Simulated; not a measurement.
# C8H10Ni at 3 levels of theory: results, times and hardware

C8H10Ni has 19 atoms, and is taken here with a charge of −1 and with spin multiplicity 2. A run at the PBE0-D4/def2-TZVPD level (434 basis functions) needed 97 s, on 4 threads of an Arm Neoverse N1. Every run below took under five minutes.

Neighbour distances: Ni–C 1.93 to 2.17 Å, C–C 1.40 to 1.44 Å, C–H 1.09 to 1.10 Å. Single points, run with an electronic-structure code. Settings: def2-TZVPD (434 functions); unrestricted; no search from other starts. Each one ran with 4 threads of an Arm Neoverse N1.
- PBE-D4 (started from an earlier run): 45 s; energy −1818.70416 hartree
- r²SCAN-D4 (started from an earlier run): 80 s; energy −1819.13468 hartree
- PBE0-D4: 97 s; energy −1818.70298 hartree

No ratio to PBE-D4 is drawn for r²SCAN-D4 or PBE0-D4, because of different settings or a start from an earlier run. The highest filled level lies above zero in at least one run, where the extra charge is then held only by the finite basis.

The PBE0-D4 run was launched with `dft run in.yaml --threads 4 --pin off --events-out ev --progress --plain --max-ram 8704MiB`.

Times are wall-clock times, each measured once on a shared host, where other jobs can slow it. The program was a development build of December 2026, and later builds may differ in speed. The results hold for the settings shown, and need not be converged.
